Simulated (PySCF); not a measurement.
# How long does PBE0 take for C14H15O3P?

C14H15O3P (SMILES COc1ccc([PH](=O)c2ccc(OC)cc2)cc1) has 33 atoms, and is taken here as neutral and with spin multiplicity 1. An NMR calculation at the PBE0/pcSseg-2 level (865 basis functions) finished in 1.8 min in PySCF, on 4 threads of an Intel Xeon Platinum 8488C (Sapphire Rapids). Every run below took under five minutes.

Neighbour distances include: P–O 1.50 Å, C–P 1.81 Å, C–O 1.34 to 1.40 Å, C–C 1.38 to 1.40 Å. NMR calculations, computed with PySCF 2.14.0 (with in-house routines). Settings: pcSseg-2 (865 functions); density fitting. Hardware for each run: 4 threads of an Intel Xeon Platinum 8488C (Sapphire Rapids).

| Method | Mean C shielding (ppm) | Mean H shielding (ppm) | HOMO–LUMO gap (eV) | Wall time |
| --- | --- | --- | --- | --- |
| KT3 | 64.5 | 25.40 | 3.99 | 54 s |
| PBE0 | 57.2 | 25.15 | 5.74 | 1.8 min |

No cost ratio is given, since the runs differ in settings.

Times are wall-clock times, each measured once on a shared host, where other jobs can slow it. Results belong to these settings; their convergence is not shown here.
